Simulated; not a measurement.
# GaSiNF at 2 levels of theory: results, times and hardware

GaSiNF (SMILES [N-]=[Si-][Ga+][F]) has 4 atoms, and is taken here with a charge of −1 and with spin multiplicity 3, which need not be its ground state. A run at the r²SCAN-D4/def2-SVPD level (105 basis functions) needed 7.5 s, on 1 thread of an Arm Neoverse V2. Every run below took under ten seconds.

Neighbour distances: Ga–Si 2.45 Å, Ga–F 1.95 Å, Si–N 1.60 Å. Single points, run with an electronic-structure code. Settings: unrestricted. Each run used 1 thread of an Arm Neoverse V2.
- r²SCAN-D4 (def2-SVPD, 105 functions; no search from other starts): 7.5 s; energy −2368.38358 hartree
- HF (STO-3G, 37 functions): 4.5 s; energy −2338.20468 hartree

No cost ratio is given, since the runs differ in settings. ⟨S²⟩ of the unrestricted determinant reaches 3.22, against 2.00 for a pure spin state.

The r²SCAN-D4/def2-SVPD run was launched with `dft run input.yaml --threads 1 --pin off --max-ram 2610MiB --events-out events.jsonl --progress --plain --runs-dir runs`.

Times are wall-clock times, each measured once on a host shared with other jobs, which makes it rough. The program was a development build of December 2026, and later builds may differ in speed. Unless noted, its times include a search for a lower state from other starts. The results hold for the settings shown, and need not be converged.
